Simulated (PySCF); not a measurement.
# BiH3S3 at 4 levels of theory: results, times and hardware

BiH3S3 has 7 atoms, and is taken here with a charge of +2 and with spin multiplicity 1. A run at the B3LYP level (95 basis functions) needed 4.7 s in PySCF, on 2 threads of an Intel Xeon Platinum 8488C (Sapphire Rapids), building on an earlier run. Every run below took under ten seconds.

Neighbour distances: Bi–S 2.47 to 2.50 Å, S–H 1.37 Å. Single points with forces, computed with PySCF 2.14.0. Settings: Bi def2-SVP with ECP60, S def2-SVP, H def2-SVP (95 functions); density fitting; started from an earlier run. Each run used 2 threads of an Intel Xeon Platinum 8488C (Sapphire Rapids).
- BP86: 5.6 s; energy −1410.17349 hartree, HOMO–LUMO gap 0.95 eV
- revPBE: 5.3 s; energy −1409.75660 hartree, HOMO–LUMO gap 0.98 eV
- B3LYP: 4.7 s; energy −1410.00278 hartree, HOMO–LUMO gap 2.39 eV
- TPSSh: 7.2 s; energy −1409.87266 hartree, HOMO–LUMO gap 1.81 eV

No ratio to BP86 is drawn for B3LYP or TPSSh, because of a start from an earlier run.

The B3LYP run was launched with `OMP_NUM_THREADS=2 python run.py`.

Times are wall-clock times, each measured once on a host shared with other jobs, which makes it rough. The results hold for the settings shown, and need not be converged.
